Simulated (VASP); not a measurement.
What PBE and r²SCAN cost for Zn3As

The system is a crystal of composition Zn3As. A relaxation of cell and atoms at the r²SCAN level (4 atoms, 12×12×12 k mesh) finished in 13 min in VASP, with 1 MPI rank on an Intel Xeon.

Starting cell: 4 atoms, space group Pm-3m, edges of 3.949 Å, angles of 90°, 15.40 Å³ per atom. Relaxations of cell and atoms, computed with VASP 6.6.1. Settings: no spin polarisation.

Method  Basis                 k mesh    Relaxed volume (Å³/atom)  Gap (eV)  Wall time  Hardware
PBE     PAW (As, Zn), 500 eV  4×4×4     16.77                     none      32 s       1 MPI rank, AMD EPYC (Zen 5)
r²SCAN  PAW (As, Zn), 600 eV  12×12×12  16.08                     none      13 min     1 MPI rank, Intel Xeon

No ratio is drawn from the two times, since the runs differ in hardware and settings. The time of r²SCAN includes a first step with PBE, which took 37 s.

Each step of the r²SCAN run was launched with:
    mpirun -np 1 vasp_std > vasp.out

Each time is the wall time of a single run on a shared host, where other jobs can slow it. Results belong to these settings; their convergence is not shown here.
